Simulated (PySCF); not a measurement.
# How long does PBE0 take for C7H7BO3?

C7H7BO3 (SMILES O=Cc1cccc(B(O)O)c1) has 18 atoms, and is taken here as neutral and with spin multiplicity 1. A run at the PBE0/def2-SVP level (189 basis functions) finished in 14 s in PySCF, on 1 thread of an Arm Neoverse V1. Every run below took under a minute.

Neighbour distances include: C–O 1.21 Å, B–O 1.36 Å, C–C 1.38 to 1.47 Å, B–C 1.58 Å. NMR calculation, run with PySCF 2.14.0 (with in-house routines). Settings: 6-31G* (168 functions); density fitting. mPW1PW91 took 25 s on 1 thread of an Arm Neoverse V1. Result: mean C shielding 59.4 ppm, mean H shielding 25.37 ppm, HOMO–LUMO gap 5.71 eV.

The geometry is the same as above. Single point, computed with PySCF 2.14.0 (with in-house routines). Settings: def2-SVP (189 functions); density fitting. PBE0 took 14 s on 1 thread of an Arm Neoverse V1. Result: energy −520.62295 hartree, HOMO–LUMO gap 5.62 eV, dipole 6.02 D.

Each time is the wall time of a single run on a shared host, where other jobs can slow it. Results belong to these settings; their convergence is not shown here.
